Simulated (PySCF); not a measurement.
# How long does B3LYP take for UN2?

UN2 has 3 atoms, and is taken here with a charge of −1 and with spin multiplicity 2. A run at the B3LYP level (115 basis functions) took 9.5 s in PySCF, on 4 threads of an Arm Neoverse V1, building on an earlier run. Every run below took under ten seconds.

Neighbour distances: U–N 1.73 Å. Single points with forces, run with PySCF 2.14.0. Settings: U Stuttgart RSC 1997 with ECP60, N def2-SVP (115 functions); unrestricted; density fitting; started from an earlier run. Each run used 4 threads of an Arm Neoverse V1.

| Method | Energy (hartree) | Wall time |
| --- | --- | --- |
| HF | −583.96948 | 4.8 s |
| B3LYP | −586.39912 | 9.5 s |

No cost ratio is given, because of a start from an earlier run. The highest filled level lies above zero in at least one run, where the extra charge is then held only by the finite basis.

The B3LYP run was launched with `OMP_NUM_THREADS=4 python run.py`.

Times are wall-clock times, each measured once on a shared host, where other jobs can slow it. The results hold for the settings shown, and need not be converged.
